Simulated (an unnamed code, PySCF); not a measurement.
C5H9BN2 at 5 levels of theory: results, times and hardware

C5H9BN2 (SMILES N[BH2-][n+]1ccccc1) has 17 atoms, and is taken here as neutral and with spin multiplicity 1.

Neighbour distances include: C–N 1.33 Å, B–N 1.49 to 1.68 Å, C–C 1.39 Å, N–H 1.01 Å. Single points, run with PySCF 2.14.0 (with in-house routines). Settings: ma-def2-TZVP (334 functions); density fitting. Hardware for each run: 1 thread of an Arm Neoverse V1.

Method        Energy (hartree)  HOMO–LUMO gap (eV)  Dipole (D)  Wall time
OPBE          −330.28871        1.81                5.19        78 s
HF            −328.29940        10.16               5.49        13 s
ωB97X-D3(BJ)  −330.60136        8.60                5.42        44 s

At the same numerical settings on the same kind of machine, ωB97X-D3(BJ) took about 0.56 times as long as OPBE. A ratio under one can come from fewer iterations or a quieter host.

Another geometry was used too. Neighbour distances include: C–N 1.34 Å, C–C 1.39 to 1.40 Å, B–N 1.47 to 1.74 Å, N–H 1.01 Å. Single points, run with the unnamed code. Hardware for each run: 4 threads of an Arm Neoverse V1.

Method   Basis                       Energy (hartree)  Correlation energy (hartree)  Notes
MP2      def2-TZVPP (374 functions)  −329.63064        −1.33007                      8 frozen orbitals
CCSD(T)  def2-SVP (157 functions)    −329.12839        −1.19251                      8 frozen orbitals

The CCSD(T)/def2-SVP run was launched with:
    dft run input.yaml --threads 4 --pin off --max-ram 7830MiB --events-out events.jsonl --progress --plain --runs-dir runs

Each time is the wall time of a single run on a shared host, where other jobs can slow it. The unnamed code was a development build of December 2026. The results hold for the settings shown, and need not be converged.
